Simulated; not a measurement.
# Timings for C4H3BrN2: r²SCAN and PBE0

C4H3BrN2 (SMILES Brc1ccncn1) has 10 atoms, and is taken here as neutral and with spin multiplicity 3, which need not be its ground state. A run at the PBE0/def2-SVPD level (185 basis functions) took 2.4 min, on 2 threads of an AMD EPYC (Zen 3).

Neighbour distances: C–Br 1.90 Å, C–N 1.32 to 1.34 Å, C–C 1.40 Å, C–H 1.09 to 1.10 Å. Single point, run with an electronic-structure code. Settings: def2-SVPD (185 functions); unrestricted. PBE0 took 2.4 min on 2 threads of an AMD EPYC (Zen 3). Result: energy −2836.64210 hartree.

Another geometry was used too. Neighbour distances: C–Br 1.90 Å, C–N 1.31 to 1.32 Å, C–C 1.39 Å, C–H 1.08 Å. Single point, computed with an electronic-structure code. Settings: def2-SVP (131 functions); unrestricted; no search from other starts. r²SCAN-D4 took 4.5 s on 4 threads of an Arm Neoverse V1. Result: energy −2837.08027 hartree.

The PBE0/def2-SVPD run was launched with `dft run input.yaml --threads 2 --pin off --max-ram 5220MiB --events-out events.jsonl --progress --plain --runs-dir runs`.

Times are wall-clock times, each measured once on a shared host, where other jobs can slow it. The times of the program are those of a development build of December 2026. Unless noted, its times include a search for a lower state from other starts. The results hold for the settings shown, and need not be converged.
